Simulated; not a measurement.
# C2H5NSi: results and run times by method

C2H5NSi (SMILES [SiH3]C1=NC1) has 9 atoms, and is taken here as neutral and with spin multiplicity 1. A run at the CCSD(T)/def2-TZVPP level (205 basis functions) took 21 s, on 2 threads of an Intel Xeon 6975P-C (Granite Rapids). Every run below took under a minute.

Neighbour distances include: Si–C 1.86 Å, C–N 1.26 to 1.50 Å, C–C 1.46 Å, Si–H 1.48 Å. Single points, computed with an electronic-structure code. Each one ran with 2 threads of an Intel Xeon 6975P-C (Granite Rapids).

| Method | Basis | Energy (hartree) | Correlation energy (hartree) | HOMO–LUMO gap (eV) | Dipole (D) | Wall time | Notes |
| --- | --- | --- | --- | --- | --- | --- | --- |
| BLYP-D4 | def2-TZVPP (205 functions) | −423.40132 | – | 4.17 | – | 1.2 s |  |
| revPBE-D4 | def2-TZVPP (205 functions) | −423.36619 | – | 4.17 | – | 1.1 s |  |
| B97M-V | def2-TZVPP (205 functions) | −423.36040 | – | 4.73 | – | 4.2 s |  |
| r²SCAN-D4 | def2-TZVPP (205 functions) | −423.33507 | – | 4.55 | 2.07 | 2.5 s | also forces |
| HSE06-D4 | def2-TZVPP (205 functions) | −423.14708 | – | 5.74 | – | 1.8 s |  |
| LC-ωPBE | def2-TZVPP (205 functions) | −423.25761 | – | 11.71 | – | 1.7 s |  |
| PBE0-D4 | def2-TZVPP (205 functions) | −423.16159 | – | 6.53 | – | 1.7 s |  |
| B2PLYP | def2-TZVPP (205 functions) | −423.20576 | – | – | – | 3.0 s | 8 frozen orbitals |
| MP2 | def2-QZVPP (391 functions) | −422.70779 | −0.68528 | – | – | 14 s | 8 frozen orbitals |
| RPA@PBE | def2-TZVPP (205 functions) | −423.03784 | −1.07596 | – | – | 2.8 s | 8 frozen orbitals |
| CCSD(T) | def2-TZVPP (205 functions) | −422.71442 | −0.70691 | – | – | 21 s | 8 frozen orbitals |

At the same numerical settings on the same kind of machine, B2PLYP/def2-TZVPP took about 2.4 times as long as BLYP-D4/def2-TZVPP, RPA@PBE/def2-TZVPP about 2.2 times and CCSD(T)/def2-TZVPP about 17 times. No ratio to BLYP-D4/def2-TZVPP is drawn for r²SCAN-D4/def2-TZVPP or MP2/def2-QZVPP, since the runs differ in settings.

The CCSD(T)/def2-TZVPP run was launched with `dft run in.yaml --threads 2 --pin off --events-out ev --progress --plain --max-ram 4352MiB`.

Each time is the wall time of a single run on a shared host, where other jobs can slow it. The program was a development build of December 2026, and later builds may differ in speed. Unless noted, its times include a search for a lower state from other starts. The results hold for the settings shown, and need not be converged.
